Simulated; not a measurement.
How long does r²SCAN take for CH4F2MoO3?

CH4F2MoO3 has 11 atoms, and is taken here as neutral and with spin multiplicity 1. A run at the r²SCAN-D4/def2-SVP level (135 basis functions) needed 4.8 s, on 2 threads of an Arm Neoverse V1. Every run below took under ten seconds.

Neighbour distances include: Mo–F 1.80 Å, Mo–O 1.78 to 1.80 Å, Mo–C 1.89 Å, O–O 1.40 Å. No bond of normal length joins CHFMoO2, HF and H2O, which come within 1.67 Å. Single points, computed with an electronic-structure code. Each one ran with 2 threads of an Arm Neoverse V1.

Method     Basis                     Energy (hartree)  HOMO–LUMO gap (eV)  Wall time  Notes
r²SCAN-D4  def2-SVP (135 functions)  −533.33036        0.75                4.8 s      no search from other starts; core potential
HF         STO-3G (61 functions)     −4393.00279       –                   3.0 s

No ratio is drawn from the two times, since the runs differ in settings.

The r²SCAN-D4/def2-SVP run was launched with:
    dft run input.yaml --threads 2 --pin off --max-ram 6090MiB --events-out events.jsonl --progress --plain --runs-dir runs

Each time is the wall time of a single run on a shared host, where other jobs can slow it. The program was a development build of December 2026, and later builds may differ in speed. Unless noted, its times include a search for a lower state from other starts. The results hold for the settings shown, and need not be converged.
